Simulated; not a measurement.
# The cost of calculations on CH6BInSi

CH6BInSi has 10 atoms, and is taken here as neutral and with spin multiplicity 3, which need not be its ground state. A run at the PBE0/def2-TZVPD level (227 basis functions) took 29 s, on 2 threads of an Intel Xeon Platinum 8259CL (Cascade Lake). Every run below took under a minute.

Neighbour distances include: In–C 2.41 Å, Si–C 1.86 Å, B–C 1.50 Å, Si–H 1.49 to 1.53 Å. Single point, computed with an electronic-structure code. Settings: def2-TZVPD (227 functions); unrestricted; core potential. PBE0 took 29 s on 2 threads of an Intel Xeon Platinum 8259CL (Cascade Lake). Result: energy −545.91857 hartree.

Another geometry was used too. Neighbour distances include: In–C 2.45 Å, Si–C 1.87 Å, B–C 1.49 Å, Si–H 1.47 to 1.52 Å. Single point, run with an electronic-structure code. Settings: def2-SVP (102 functions); unrestricted; no search from other starts; core potential. r²SCAN-D4 took 4.5 s on 2 threads of an Intel Xeon Platinum 8259CL (Cascade Lake). Result: energy −545.95458 hartree.

The PBE0/def2-TZVPD run was launched with `dft run input.yaml --threads 2 --pin off --max-ram 4350MiB --events-out events.jsonl --progress --plain --runs-dir runs`.

Each time is the wall time of a single run on a shared host, where other jobs can slow it. The times of the program are those of a development build of December 2026. Unless noted, its times include a search for a lower state from other starts. The results hold for the settings shown, and need not be converged.
